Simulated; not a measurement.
# The cost of calculations on CH3MgS

CH3MgS (SMILES [MgH][CH+]S) has 6 atoms, and is taken here with a charge of +1 and with spin multiplicity 1. A run at the CCSD(T)/def2-TZVPP level (147 basis functions) took 22 s, on 2 threads of an Arm Neoverse V1.

Neighbour distances include: C–S 1.62 Å, Mg–C 2.20 Å, S–H 1.36 Å, Mg–H 1.67 Å. Single points, computed with an electronic-structure code. Settings: def2-TZVPP (147 functions). Each one ran with 2 threads of an Arm Neoverse V1.

| Method | Energy (hartree) | Correlation energy (hartree) | HOMO–LUMO gap (eV) | Wall time | Notes |
| --- | --- | --- | --- | --- | --- |
| PBE-D4 | −637.53335 | – | – | 2.0 s |  |
| r²SCAN-D4 | −637.80007 | – | – | 3.3 s |  |
| B3LYP-D4 | −637.93010 | – | – | 2.1 s |  |
| PBE0-D4 | −637.58589 | – | 3.40 | 2.2 s |  |
| ωB97M-V | −637.82516 | – | – | 7.5 s |  |
| CCSD(T) | −637.06390 | −0.58008 | – | 22 s | 7 frozen orbitals |

At the same numerical settings on the same kind of machine, r²SCAN-D4 took about 1.7 times as long as PBE-D4, ωB97M-V about 3.8 times and CCSD(T) about 11 times.

The CCSD(T) run was launched with `dft run in.yaml --threads 2 --pin off --events-out ev --progress --plain --max-ram 4352MiB`.

Times are wall-clock times, each measured once on a shared host, where other jobs can slow it. The program was a development build of December 2026, and later builds may differ in speed. Unless noted, its times include a search for a lower state from other starts. The results hold for the settings shown, and need not be converged.
